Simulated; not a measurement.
AlAsH3 at 11 levels of theory: results, times and hardware

AlAsH3 has 5 atoms, and is taken here with a charge of +1 and with spin multiplicity 1. A run at the CCSDT(Q)/cc-pVTZ level (119 basis functions) finished in 71 s, on one NVIDIA H100 GPU and 2 threads of an AMD EPYC 7R13 (Zen 3). Every run below took under five minutes.

Neighbour distances: Al–As 2.44 Å, As–H 1.53 Å, Al–H 1.59 Å. Single points, run with an electronic-structure code.

Method          Basis                    Energy (hartree)  Correlation energy (hartree)  Wall time  Hardware                                            Notes
PBE             cc-pVDZ (60 functions)   −2479.21960       –                             32 s       1 thread, Intel Xeon at 2.5 GHz                     unrestricted
r²SCAN          cc-pVDZ (60 functions)   −2479.65935       –                             81 s       1 thread, Intel Xeon at 2.5 GHz                     unrestricted
HF              cc-pVDZ (60 functions)   −2477.51082       –                             13 s       1 thread, Intel Xeon at 2.5 GHz                     unrestricted
B3LYP           cc-pVDZ (60 functions)   −2479.77045       –                             38 s       1 thread, Intel Xeon at 2.5 GHz                     unrestricted
PBE0            cc-pVDZ (60 functions)   −2479.31244       –                             22 s       1 thread, Intel Xeon at 2.5 GHz                     unrestricted
ωB97M-V         cc-pVDZ (60 functions)   −2479.55209       –                             46 s       1 thread, Intel Xeon at 2.5 GHz                     unrestricted
B2PLYP          cc-pVDZ (60 functions)   −2479.15843       –                             17 s       1 thread, Intel Xeon at 2.5 GHz                     19 frozen orbitals; unrestricted
RPA@PBE         cc-pVDZ (60 functions)   −2477.78844       −0.31065                      39 s       1 thread, Intel Xeon at 2.5 GHz                     19 frozen orbitals; unrestricted
SC-NEVPT2(2,5)  6-31G (48 functions)     −2477.20757       –                             20 s       1 thread, Intel Xeon at 2.5 GHz                     frozen core; density fitting; also forces
CCSD(T)         cc-pVDZ (60 functions)   −2477.68620       −0.17539                      1.7 min    1 thread, Intel Xeon at 2.5 GHz                     19 frozen orbitals; unrestricted
CCSD(T)         cc-pVTZ (119 functions)  −2477.80888       −0.21134                      17 s       1 × NVIDIA H100 + 2 threads, AMD EPYC 7R13 (Zen 3)  19 frozen orbitals; unrestricted
CCSDT(Q)        cc-pVTZ (119 functions)  −2477.81053       −0.21299                      71 s       1 × NVIDIA H100 + 2 threads, AMD EPYC 7R13 (Zen 3)  19 frozen orbitals; unrestricted

No ratio to PBE/cc-pVDZ is drawn for the higher levels, because of different hardware or settings or searches for a lower state. ⟨S²⟩ of the unrestricted determinant reaches 0.80, against 0.00 for a pure spin state. CCSDT(Q)/cc-pVTZ lies 1.65 millihartree below CCSD(T)/cc-pVTZ. The T1 diagnostic reaches 0.047, so coupled cluster is less dependable here than usual. A busy host probably lengthened the run of HF/cc-pVDZ.

The CCSDT(Q)/cc-pVTZ run was launched with:
    dft run in.yaml --threads 2 --pin off --events-out ev --progress --plain --max-ram 24576MiB --backend cuda --devices 0, --max-vram 18GiB

Times are wall-clock times, each measured once on a host shared with other jobs, which makes it rough. Other jobs may have used the GPU too. The times of the program are those of a development build of December 2026. Unless noted, its times include a search for a lower state from other starts. Results belong to these settings; their convergence is not shown here.
